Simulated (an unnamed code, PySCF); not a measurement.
# CH6Cl2OSi2 at 2 levels of theory: results, times and hardware

CH6Cl2OSi2 (SMILES CO[Si]([SiH3])(Cl)Cl) has 12 atoms, and is taken here as neutral and with spin multiplicity 1. An NMR calculation at the PBE0/pcSseg-1 level (160 basis functions) needed 17 s in PySCF, on 1 thread of an Arm Neoverse V2.

Neighbour distances include: Si–Cl 2.05 to 2.07 Å, Si–Si 2.33 Å, Si–O 1.64 Å, C–O 1.41 Å. NMR calculation with field gradients, run with PySCF 2.14.0 (with in-house routines). Settings: pcSseg-1 (160 functions); density fitting. PBE0 took 17 s on 1 thread of an Arm Neoverse V2. Result: mean C shielding 132.2 ppm, mean H shielding 27.65 ppm, HOMO–LUMO gap 7.98 eV.

Neighbour distances at the start include: Si–Cl 2.13 Å, Si–Si 2.22 Å, Si–O 1.68 Å, C–O 1.42 Å. Geometry optimisation, computed with the unnamed code. Settings: STO-3G (52 functions); B3LYP on 1 thread of an Arm Neoverse V1. Result: energy −1598.20412 hartree, dipole 4.40 D.

The B3LYP/STO-3G run was launched with `dft run input.yaml --threads 1 --pin off --max-ram 2048MiB --backend cpu --events-out ev --progress --plain --runs-dir out`.

Each time is the wall time of a single run on a shared host, where other jobs can slow it. The results hold for the settings shown, and need not be converged.
